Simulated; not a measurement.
How long does r²SCAN take for WMo3Ge8?

The system is a crystal of composition WMo3Ge8. A run at the r²SCAN level (12 atoms, 10×10×4 k mesh) finished in 44 s, on 4 threads of an AMD EPYC 9R45 (Zen 5).

Cell: 12 atoms, space group Cmmm, edges of 4.768, 4.768 and 9.443 Å, angles of 90°, 90° and 120.6°, 15.39 Å³ per atom. Single points with forces and stress, run with an electronic-structure code. Settings: no spin polarisation. Hardware for each run: 4 threads of an AMD EPYC 9R45 (Zen 5).

Method  Basis        k mesh   Gap (eV)  Pressure (GPa)  Largest force (eV/Å)  Wall time  Notes
PBE     PAW, 420 eV  4×4×2    none      0.0             0.027                 1.2 s
r²SCAN  PAW, 500 eV  10×10×4  none      −4.0            0.117                 44 s       also bands on a path, DOS and populations

No cost ratio is given, since the runs differ in settings.

The r²SCAN run was launched with:
    dft run input.yaml --threads 4 --pin off --max-ram 8192MiB --backend cpu --events-out ev --progress --plain --runs-dir out

Each time is the wall time of a single run on a host shared with other jobs, which makes it rough. The times of the program are those of a development build of December 2026. The results hold for the settings shown, and need not be converged.
